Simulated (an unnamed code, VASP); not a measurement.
# Tl2SnS4 at 2 levels of theory: results, times and hardware

The system is a crystal of composition Tl2SnS4. A relaxation of cell and atoms at the r²SCAN+rVV10 level (7 atoms, 6×6×6 k mesh) took 5.0 min in the unnamed code, on 4 threads of an Intel Xeon at 2.5 GHz (Skylake/Cascade Lake).

Starting cell: 7 atoms, space group I4/mmm, edges of 7.821 Å, angles of 142.4°, 142.4° and 54.3°, 25.28 Å³ per atom. Relaxation of cell and atoms, computed with the unnamed code. Further output: fields on a grid. Settings: plane waves to 500 eV with PAW; a 6×6×6 k mesh; no spin polarisation. r²SCAN+rVV10 took 5.0 min on 4 threads of an Intel Xeon at 2.5 GHz (Skylake/Cascade Lake). Result: relaxed volume 25.42 Å³/atom, no gap.

The cell is the same as at the start above. Single point with forces, stress and fields on a grid, computed with VASP 6.6.1. Settings: plane waves to 500 eV with PAW (S, Sn_d, Tl_d); a 6×6×6 k mesh; no spin polarisation; PBEsol. Result: no gap, pressure 0.0 GPa, largest force 0.009 eV/Å.

The r²SCAN+rVV10 run was launched with `dft run input.yaml --threads 4 --pin off --max-ram 4608MiB --backend cpu --events-out ev --progress --plain --runs-dir out`.

Each time is the wall time of a single run on a host shared with other jobs, which makes it rough. The times of the unnamed code are those of a development build of December 2026. Results belong to these settings; their convergence is not shown here.
